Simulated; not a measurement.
# How long does PBE0 take for C10H8AlCl2?

C10H8AlCl2 has 21 atoms, and is taken here with a charge of +2 and with spin multiplicity 2. A run at the PBE0-D4/def2-SVP level (234 basis functions) finished in 25 s, on 4 threads of an Arm Neoverse V2.

Neighbour distances: C–Cl 1.72 Å, Al–C 2.15 to 2.21 Å, C–C 1.44 Å, C–H 1.10 Å. Single points, run with an electronic-structure code. Settings: def2-SVP (234 functions); unrestricted; no search from other starts. Hardware for each run: 4 threads of an Arm Neoverse V2.

| Method | Energy (hartree) | Wall time | Notes |
| --- | --- | --- | --- |
| PBE-D4 | −1546.39654 | 12 s | started from an earlier run |
| PBE0-D4 | −1546.51953 | 25 s |  |
| r²SCANh-D4 | −1547.04155 | 31 s | started from an earlier run |

No ratio to PBE-D4 is drawn for PBE0-D4 or r²SCANh-D4, because of different settings or a start from an earlier run.

The PBE0-D4 run was launched with `dft run in.yaml --threads 4 --pin off --events-out ev --progress --plain --max-ram 6963MiB`.

Each time is the wall time of a single run on a host shared with other jobs, which makes it rough. The times of the program are those of a development build of December 2026. Results belong to these settings; their convergence is not shown here.
